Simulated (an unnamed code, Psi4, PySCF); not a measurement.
# Timings for MgBr2: PBE, CCSD(T) and more

MgBr2 (SMILES [Br][Mg][Br]) has 3 atoms, and is taken here as neutral and with spin multiplicity 1. A run at the CCSD(T)/def2-TZVPP level (128 basis functions) needed 4.2 s in the unnamed code, on 4 threads of an Arm Neoverse V1.

Neighbour distances: Mg–Br 2.32 Å. Single points, run with the unnamed code. Each run used 4 threads of an Arm Neoverse V1.

| Method | Basis | Energy (hartree) | Correlation energy (hartree) | HOMO–LUMO gap (eV) | Wall time | Notes |
| --- | --- | --- | --- | --- | --- | --- |
| LDA | def2-TZVPP (128 functions) | −5340.47738 | – | 4.54 | 0.55 s |  |
| BLYP-D4 | def2-TZVPP (128 functions) | −5348.60415 | – | 4.50 | 0.90 s |  |
| B97M-V | def2-TZVPP (128 functions) | −5347.57465 | – | 5.12 | 3.4 s |  |
| r²SCAN-D4 | def2-TZVPP (128 functions) | −5348.49260 | – | 5.42 | 2.4 s | also forces |
| HSE06-D4 | def2-TZVPP (128 functions) | −5347.85022 | – | 5.86 | 1.4 s |  |
| PBE0-D4 | def2-TZVPP (128 functions) | −5347.84667 | – | 6.61 | 1.3 s |  |
| r²SCANh-D4 | def2-TZVPP (128 functions) | −5348.49011 | – | 6.09 | 2.5 s |  |
| PBE-QIDH | def2-TZVPP (128 functions) | −5347.19571 | – | – | 2.2 s | 19 frozen orbitals |
| MP2 | def2-QZVPP (241 functions) | −5346.13397 | −1.41135 | – | 5.0 s | 19 frozen orbitals |
| RPA@PBE | def2-TZVPP (128 functions) | −5345.66709 | −1.08659 | – | 1.6 s | 19 frozen orbitals |
| CCSD(T) | def2-TZVPP (128 functions) | −5345.38486 | −0.76990 | – | 4.2 s | 19 frozen orbitals |

On like hardware and at like settings, PBE-QIDH/def2-TZVPP took about 0.63 times as long as B97M-V/def2-TZVPP, RPA@PBE/def2-TZVPP about 0.48 times and CCSD(T)/def2-TZVPP about 1.2 times. A ratio under one can come from fewer iterations or a quieter host. No ratio to B97M-V/def2-TZVPP is drawn for MP2/def2-QZVPP, since the runs differ in settings.

Another geometry was used too. Neighbour distances: Mg–Br 2.36 Å. Single points, run with PySCF 2.14.0. Hardware for each run: 1 thread of an Arm Neoverse V2.

| Method | Basis | Energy (hartree) | Correlation energy (hartree) | HOMO–LUMO gap (eV) | Notes |
| --- | --- | --- | --- | --- | --- |
| G₀W₀@MN15 | STO-6G (45 functions) | – | – | 13.31 | sfX2C |
| CCSD(T) | STO-3G (47 functions) | −5288.40609 | −0.04027 | – | 19 frozen orbitals |

The GW gap is that between quasiparticle levels.

Neighbour distances: Mg–Br 2.32 Å. Single points, run with Psi4 1.11. Settings: density fitting. Each run used 2 threads of an Intel Xeon at 2.5 GHz (Skylake/Cascade Lake).

| Method | Basis | Energy (hartree) | Correlation energy (hartree) | HOMO–LUMO gap (eV) | Notes |
| --- | --- | --- | --- | --- | --- |
| PBE-D4 | def2-TZVPP (128 functions) | −5347.64561 | – | 4.65 |  |
| r²SCAN-D4 | def2-TZVPP (128 functions) | −5348.49290 | – | 5.43 |  |
| ωB97M-V | def2-TZVPP (128 functions) | −5348.24974 | – | 10.29 |  |
| MP2 | def2-QZVPP (241 functions) | −5346.13345 | −1.41095 | – | 19 frozen orbitals; density fitting for correlation |
| CCSD(T) | def2-TZVPP (128 functions) | −5345.38563 | −0.77079 | – | 19 frozen orbitals; density fitting for correlation |

No ratio to PBE-D4/def2-TZVPP is drawn for the higher levels, since the runs differ in settings.

Neighbour distances at the start: Mg–Br 2.36 Å. Geometry optimisations, computed with the unnamed code. Settings: def2-TZVP (128 functions).

| Method | Energy (hartree) | HOMO–LUMO gap (eV) | Dipole (D) | Wall time | Hardware | Notes |
| --- | --- | --- | --- | --- | --- | --- |
| r²SCAN-D4 | −5348.49259 | 5.41 | 0.09 | 3.1 s | 4 threads, Arm Neoverse V2 | no search from other starts |
| PBE0-D4 | −5347.84676 | – | 0.01 | 35 s | 1 thread, Intel Xeon Platinum 8259CL (Cascade Lake) |  |

No cost ratio is given, since the runs differ in hardware and settings.

The CCSD(T)/def2-TZVPP (unnamed code) run was launched with `dft run in.yaml --threads 4 --pin off --events-out ev --progress --plain --max-ram 10444MiB`.

Each time is the wall time of a single run on a shared host, where other jobs can slow it. The unnamed code was a development build of December 2026, and later builds may differ in speed. Unless noted, its times include a search for a lower state from other starts. The results hold for the settings shown, and need not be converged.
